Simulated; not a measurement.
# Ba8MgZr8O24: results and run times by method

The system is a supercell of composition Ba8MgZr8O24 with a charge of +2 per cell. A run at the HSE06 level (41 atoms, 1×1×1 shifted k mesh) finished in 1.9 min, on 7 threads of an Arm Neoverse V2. Every run below took under five minutes.

Cell: 41 atoms, edges of 8.362 Å, angles of 90°, 14.26 Å³ per atom. Single points with forces, populations and analysis of states, computed with an electronic-structure code. Settings: a 1×1×1 shifted k mesh; no spin polarisation; symmetry off. Each run used 7 threads of an Arm Neoverse V2.
- r²SCAN (plane waves to 500 eV with PAW): 18 s; gap 4.50 eV, largest force 0.325 eV/Å
- HSE06 (plane waves to 420 eV with PAW): 1.9 min; gap 5.53 eV, largest force 0.156 eV/Å

No cost ratio is given, since the runs differ in settings.

The HSE06 run was launched with `dft run in.yaml --threads 7 --pin off --max-ram 13300MiB --runs-dir r --events-out ev --progress --plain`.

Times are wall-clock times, each measured once on a shared host, where other jobs can slow it. The times of the program are those of a development build of December 2026. Gaps lie between the cell's highest filled and lowest empty level on the k mesh. The 1×1×1 mesh is coarse, and a denser one would cost more. Results belong to these settings; their convergence is not shown here.
